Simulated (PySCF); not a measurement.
What PBE and PBE-QIDH cost for CH3Br3OTi

CH3Br3OTi has 9 atoms, and is taken here as neutral and with spin multiplicity 1. A run at the PBE-QIDH/def2-TZVPP level (312 basis functions) took 79 s in PySCF, on 2 threads of an Arm Neoverse V1. Every run below took under five minutes.

Neighbour distances: Ti–Br 2.34 Å, Ti–O 1.72 Å, C–O 1.39 Å, C–H 1.09 Å. Single points, computed with PySCF 2.14.0. Settings: def2-TZVPP (312 functions); density fitting. Each run used 2 threads of an Arm Neoverse V1.

Method     Energy (hartree)  HOMO–LUMO gap (eV)  Dipole (D)  Wall time  Notes
PBE-D4     −8685.89521       3.31                3.62        77 s
SVWN5      −8673.84886       3.26                3.72        58 s
r²SCAN-D4  −8687.26710       3.63                3.70        2.1 min
B3LYP-D4   −8687.50288       4.82                3.60        76 s
PBE0-D4    −8686.16361       5.28                3.63        71 s
ωB97M-V    −8686.83544       9.39                3.69        3.9 min
PBE-QIDH   −8684.97814       –                   –           79 s       49 frozen orbitals

With matching settings and hardware, r²SCAN-D4 took about 1.7 times as long as PBE-D4, ωB97M-V about 3.1 times and PBE-QIDH about as long.

The PBE-QIDH run was launched with:
    python input.py

Times are wall-clock times, each measured once on a host shared with other jobs, which makes it rough. Results belong to these settings; their convergence is not shown here.
